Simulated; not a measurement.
C3H5BeF at 4 levels of theory: results, times and hardware

C3H5BeF has 10 atoms, and is taken here as neutral and with spin multiplicity 1. A run at the CCSD(T)/def2-SVP level (90 basis functions) finished in 6.6 s, on 2 threads of an Arm Neoverse V1.

Neighbour distances: Be–F 1.39 Å, C–C 1.35 to 1.50 Å, Be–C 1.66 Å, C–H 1.10 Å. Single points, computed with an electronic-structure code. Each one ran with 2 threads of an Arm Neoverse V1.

Method   Basis                       Energy (hartree)  Correlation energy (hartree)  HOMO–LUMO gap (eV)  Dipole (D)  Wall time  Notes
PBE0     def2-TZVPD (218 functions)  −231.80003        –                             6.80                1.92        6.9 s      also forces
MP2      def2-TZVPP (213 functions)  −231.56557        −0.81760                      –                   –           3.9 s      4 frozen orbitals
CCSD(T)  def2-SVP (90 functions)     −231.15840        −0.68394                      –                   –           6.6 s      4 frozen orbitals

No ratio to PBE0/def2-TZVPD is drawn for MP2/def2-TZVPP or CCSD(T)/def2-SVP, since the runs differ in settings.

Another geometry was used too. Neighbour distances: Be–F 1.38 Å, C–C 1.34 to 1.50 Å, Be–C 1.69 Å, C–H 1.08 to 1.09 Å. Single point, computed with an electronic-structure code. Settings: def2-SVP (90 functions); no search from other starts. r²SCAN-D4 took 1.5 s on 2 threads of an Arm Neoverse V1. Result: energy −231.66793 hartree.

The CCSD(T)/def2-SVP run was launched with:
    dft run input.yaml --threads 2 --pin off --max-ram 4350MiB --events-out events.jsonl --progress --plain --runs-dir runs

Times are wall-clock times, each measured once on a host shared with other jobs, which makes it rough. The program was a development build of December 2026, and later builds may differ in speed. Unless noted, its times include a search for a lower state from other starts. The results hold for the settings shown, and need not be converged.
